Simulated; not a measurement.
# Timings for ZnBSiN: r²SCAN, CCSD(T) and more

ZnBSiN (SMILES [B]1=N[Si][Zn]1) has 4 atoms, and is taken here as neutral and with spin multiplicity 1. A run at the CCSD(T)/def2-TZVP level (147 basis functions) finished in 52 s, on 1 thread of an Arm Neoverse V2. Every run below took under a minute.

Neighbour distances: Zn–Si 2.61 Å, Zn–B 2.25 Å, Si–N 1.68 Å, B–N 1.35 Å. Single points, computed with an electronic-structure code. Each run used 1 thread of an Arm Neoverse V2.
- PBE0 (def2-TZVPD, 168 functions; also forces): 11 s; energy −2147.99419 hartree, HOMO–LUMO gap 3.18 eV, dipole 2.40 D
- CCSD(T) (def2-TZVP, 147 functions; 12 frozen orbitals): 52 s; energy −2146.85177 hartree, correlation energy −1.02370 hartree

No cost ratio is given, since the runs differ in settings.

Another geometry was used too. Neighbour distances: Zn–Si 2.41 Å, Zn–B 2.19 Å, Si–N 1.68 Å, B–N 1.32 Å. Single point, run with an electronic-structure code. Settings: def2-SVP (77 functions); no search from other starts. r²SCAN-D4 took 3.0 s on 1 thread of an Arm Neoverse V2. Result: energy −2147.91817 hartree, HOMO–LUMO gap 1.77 eV.

The CCSD(T)/def2-TZVP run was launched with `dft run input.yaml --threads 1 --pin off --max-ram 2610MiB --events-out events.jsonl --progress --plain --runs-dir runs`.

Each time is the wall time of a single run on a host shared with other jobs, which makes it rough. The program was a development build of December 2026, and later builds may differ in speed. Unless noted, its times include a search for a lower state from other starts. The results hold for the settings shown, and need not be converged.
